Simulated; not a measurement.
# The cost of calculations on CH7SSi

CH7SSi has 10 atoms, and is taken here with a charge of +1 and with spin multiplicity 1. A run at the CCSD(T)/def2-TZVPP level (213 basis functions) finished in 57 s, on 2 threads of an Arm Neoverse V2. Every run below took under a minute.

Neighbour distances include: Si–S 2.31 Å, Si–C 1.84 Å, S–H 1.35 Å, Si–H 1.48 Å. Single points, run with an electronic-structure code. Settings: def2-TZVPP (213 functions). Hardware for each run: 2 threads of an Arm Neoverse V2.

| Method | Energy (hartree) | Correlation energy (hartree) | HOMO–LUMO gap (eV) | Wall time | Notes |
| --- | --- | --- | --- | --- | --- |
| PBE-D4 | −729.39941 | – | – | 2.4 s |  |
| r²SCAN-D4 | −729.70177 | – | – | 5.0 s |  |
| B3LYP-D4 | −729.83862 | – | – | 2.9 s |  |
| PBE0-D4 | −729.47265 | – | 8.89 | 3.2 s |  |
| ωB97M-V | −729.69775 | – | – | 10 s |  |
| CCSD(T) | −728.77043 | −0.55742 | – | 57 s | 11 frozen orbitals |

With matching settings and hardware, r²SCAN-D4 took about 2.1 times as long as PBE-D4, ωB97M-V about 4.3 times and CCSD(T) about 24 times.

The CCSD(T) run was launched with `dft run in.yaml --threads 2 --pin off --events-out ev --progress --plain --max-ram 4352MiB`.

Times are wall-clock times, each measured once on a host shared with other jobs, which makes it rough. The times of the program are those of a development build of December 2026. Unless noted, its times include a search for a lower state from other starts. The results hold for the settings shown, and need not be converged.
